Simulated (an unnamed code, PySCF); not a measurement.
# SiH2Cl2: results and run times by method

SiH2Cl2 has 5 atoms, and is taken here as neutral and with spin multiplicity 1. A run at the CCSDT(Q)/cc-pVDZ level (64 basis functions) finished in 51 s in the unnamed code, on 1 thread of an Arm Neoverse V2.

Neighbour distances: Si–Cl 2.04 Å, Si–H 1.48 Å. Single points, run with the unnamed code. Each run used 1 thread of an Arm Neoverse V2.

| Method | Basis | Energy (hartree) | Correlation energy (hartree) | HOMO–LUMO gap (eV) | Dipole (D) | Wall time | Notes |
| --- | --- | --- | --- | --- | --- | --- | --- |
| PBE | cc-pVDZ (64 functions) | −1210.65343 | – | 6.93 | – | 1.3 s |  |
| r²SCAN | cc-pVDZ (64 functions) | −1211.10140 | – | – | 1.30 | 3.4 s | also forces |
| HF | cc-pVDZ (64 functions) | −1209.20043 | – | – | – | 0.66 s | unrestricted |
| B3LYP | cc-pVDZ (64 functions) | −1211.23588 | – | – | – | 1.6 s |  |
| r²SCAN0 | cc-pVDZ (64 functions) | −1211.09493 | – | – | – | 3.5 s |  |
| ωB97X-V | cc-pVDZ (64 functions) | −1211.00639 | – | – | – | 6.0 s |  |
| B2PLYP | cc-pVDZ (64 functions) | −1210.76632 | – | – | – | 2.5 s | 15 frozen orbitals |
| MP2 | def2-SVP (64 functions) | −1209.17482 | −0.36176 | – | – | 1.5 s | 15 frozen orbitals; unrestricted; also forces |
| RPA@PBE | cc-pVDZ (64 functions) | −1209.78827 | −0.61291 | – | – | 1.9 s | 15 frozen orbitals |
| CCSD(T) | cc-pVDZ (64 functions) | −1209.61258 | −0.41216 | – | – | 4.2 s | 15 frozen orbitals; also forces |
| BCCD(T) | cc-pVDZ (64 functions) | −1209.61264 | −0.41221 | – | – | 1.4 s | 15 frozen orbitals |
| CCSDT(Q) | cc-pVDZ (64 functions) | −1209.61410 | −0.41367 | – | – | 51 s | 15 frozen orbitals |

At the same numerical settings on the same kind of machine, RPA@PBE/cc-pVDZ took about 1.5 times as long as PBE/cc-pVDZ, BCCD(T)/cc-pVDZ about 1.1 times and CCSDT(Q)/cc-pVDZ about 40 times. No ratio to PBE/cc-pVDZ is drawn for r²SCAN/cc-pVDZ, MP2/def2-SVP or CCSD(T)/cc-pVDZ, since the runs differ in settings. CCSDT(Q)/cc-pVDZ lies 1.52 millihartree below CCSD(T)/cc-pVDZ.

Another geometry was used too. Neighbour distances: Si–Cl 2.06 Å, Si–H 1.48 Å. Single points, computed with the unnamed code.

| Method | Basis | Energy (hartree) | Dipole (D) | Wall time | Hardware | Notes |
| --- | --- | --- | --- | --- | --- | --- |
| PBE-D4 | def2-TZVPP | −1210.70307 | 1.10 | 1.2 s | 2 threads, AMD EPYC 7R13 (Zen 3) | also forces |
| PBE0-D4 | def2-QZVPP | −1210.84496 | 1.23 | 10 s | 1 × NVIDIA H100 + 2 threads, AMD EPYC 7R13 (Zen 3) | also forces |
| MP2 | def2-QZVPP | −1209.82233 | – | 16 s | 1 × NVIDIA H100 + 2 threads, AMD EPYC 7R13 (Zen 3) |  |
| CCSD(T) | def2-TZVPP | −1209.80574 | – | 7.2 s | 1 × NVIDIA H100 + 2 threads, AMD EPYC 7R13 (Zen 3) |  |

No ratio to PBE-D4/def2-TZVPP is drawn for PBE0-D4/def2-QZVPP, MP2/def2-QZVPP or CCSD(T)/def2-TZVPP, since the runs differ in hardware and settings.

Neighbour distances: Si–Cl 2.04 Å, Si–H 1.48 Å. Single points, computed with PySCF 2.14.0. Settings: STO-3G (29 functions).

| Method | Energy (hartree) | Correlation energy (hartree) | HOMO–LUMO gap (eV) | Dipole (D) | Notes |
| --- | --- | --- | --- | --- | --- |
| PBE | −1197.22617 | – | 7.72 | 2.50 |  |
| r²SCAN | −1197.76792 | – | 8.51 | 2.58 |  |
| HF | −1196.02829 | – | 18.67 | 2.95 |  |
| B3LYP | −1197.79413 | – | 9.85 | 2.59 |  |
| B2PLYP | −1197.32891 | – | – | – | 15 frozen orbitals |
| MP2 | −1196.07380 | −0.04552 | – | – | 15 frozen orbitals |
| CISD | −1196.08963 | −0.06134 | – | – | 15 frozen orbitals |
| CCSD(T) | −1196.09225 | −0.06396 | – | – | 15 frozen orbitals |
| CCSDT | −1196.09252 | −0.06423 | – | – | 15 frozen orbitals |

CCSDT lies 0.27 millihartree below CCSD(T).

Neighbour distances at the start: Si–Cl 2.07 Å, Si–H 1.50 Å. Geometry optimisations, run with the unnamed code.

| Method | Basis | Energy (hartree) | Dipole (D) | Wall time | Hardware | Notes |
| --- | --- | --- | --- | --- | --- | --- |
| LDA | def2-SVP (64 functions) | −1206.64013 | 1.12 | 2.7 s | 2 threads, Arm Neoverse V1 |  |
| r²SCAN-D4 | def2-TZVPP | −1211.14411 | 1.11 | 9.5 s | 4 threads, Intel Xeon at 2.7 GHz |  |
| B3LYP-D4 | def2-TZVPP | −1211.28867 | 1.21 | 11 s | 4 threads, Intel Xeon at 2.7 GHz |  |
| B2PLYP | def2-TZVPP | −1210.84953 | – | 28 s | 4 threads, Arm Neoverse V2 | 15 frozen orbitals |

No ratio to LDA/def2-SVP is drawn for r²SCAN-D4/def2-TZVPP, B3LYP-D4/def2-TZVPP or B2PLYP/def2-TZVPP, since the runs differ in hardware and settings.

The CCSDT(Q)/cc-pVDZ run was launched with `dft run in.yaml --threads 1 --pin off --events-out ev --progress --plain --max-ram 2393MiB`.

Each time is the wall time of a single run on a host shared with other jobs, which makes it rough. Other jobs may have used the GPU too. The unnamed code was a development build of December 2026, and later builds may differ in speed. Unless noted, its times include a search for a lower state from other starts. The results hold for the settings shown, and need not be converged.
